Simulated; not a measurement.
Sn4Ge: results and run times by method

Sn4Ge has 5 atoms, and is taken here with a charge of −1 and with spin multiplicity 2. A run at the RPA@PBE/def2-TZVPD level (278 basis functions) took 37 s, on 4 threads of an Arm Neoverse V2, building on an earlier run. Every run below took under a minute.

Neighbour distances: Sn–Sn 3.00 to 3.19 Å, Sn–Ge 2.63 to 2.87 Å. Single points, computed with an electronic-structure code. Settings: unrestricted; no search from other starts; core potential. Hardware for each run: 4 threads of an Arm Neoverse V2.

Method      Basis                        Energy (hartree)  Correlation energy (hartree)  Wall time  Notes
PBE-D4      def2-TZVPD (278 functions)   −2934.16960       –                             11 s       started from an earlier run
r²SCAN-D4   def2-TZVPD (278 functions)   −2934.78010       –                             27 s       started from an earlier run
r²SCAN0-D4  def2-TZVPD (278 functions)   −2934.64523       –                             42 s       started from an earlier run
r²SCANh-D4  def2-TZVPD (278 functions)   −2934.72540       –                             41 s       started from an earlier run
ωB97M-V     def2-mTZVPP (180 functions)  −2951.29971       –                             25 s       scalar-relativistic; also forces
MP2         def2-TZVPD (278 functions)   −2930.50708       −1.55779                      37 s       25 frozen orbitals; started from an earlier run
RPA@PBE     def2-TZVPD (278 functions)   −2930.92205       −2.05549                      37 s       25 frozen orbitals; started from an earlier run

No ratio to PBE-D4/def2-TZVPD is drawn for the higher levels, because of different settings or a start from an earlier run.

The RPA@PBE/def2-TZVPD run was launched with:
    dft run in.yaml --threads 4 --pin off --events-out ev --progress --plain --max-ram 4787MiB

Times are wall-clock times, each measured once on a shared host, where other jobs can slow it. The times of the program are those of a development build of December 2026. The results hold for the settings shown, and need not be converged.
